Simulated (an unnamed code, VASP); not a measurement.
# KPdF3 at 2 levels of theory: results, times and hardware

The system is a crystal of composition KPdF3. A run at the r²SCAN+U level (5 atoms, 6×6×6 k mesh) finished in 3.4 min in VASP, with 1 MPI rank on an Intel Xeon Platinum 8488C (Sapphire Rapids).

Starting cell: 5 atoms, space group Pm-3m, edges of 4.309 Å, angles of 90°, 16.00 Å³ per atom. Relaxation of cell and atoms, run with the unnamed code. Further output: populations. Settings: plane waves to 420 eV with PAW; a 10×10×10 k mesh; spin-polarised; PBE. Result: relaxed volume 15.96 Å³/atom, no gap.

Another cell: 5 atoms, space group Pm-3m, edges of 4.285 Å, angles of 90°, 15.73 Å³ per atom. Single point with populations, run with VASP 6.6.1. Settings: plane waves to 660 eV with PAW (F, K_sv, Pd); a 6×6×6 k mesh; spin-polarised. r²SCAN+U (U = 3.84 eV on Pd) took 3.4 min with 1 MPI rank on an Intel Xeon Platinum 8488C (Sapphire Rapids). Result: gap 2.02 eV, pressure −0.4 GPa, net moment 2.00 μB.

The time of r²SCAN+U includes a first step with PBE, which took 64 s.

Each step of the r²SCAN+U run was launched with `mpirun -np 1 vasp_std > vasp.out`.

Each time is the wall time of a single run on a host shared with other jobs, which makes it rough. Gaps are read on the k mesh, which can miss the band edges. Some runs may not have reached the lowest state. The results hold for the settings shown, and need not be converged.
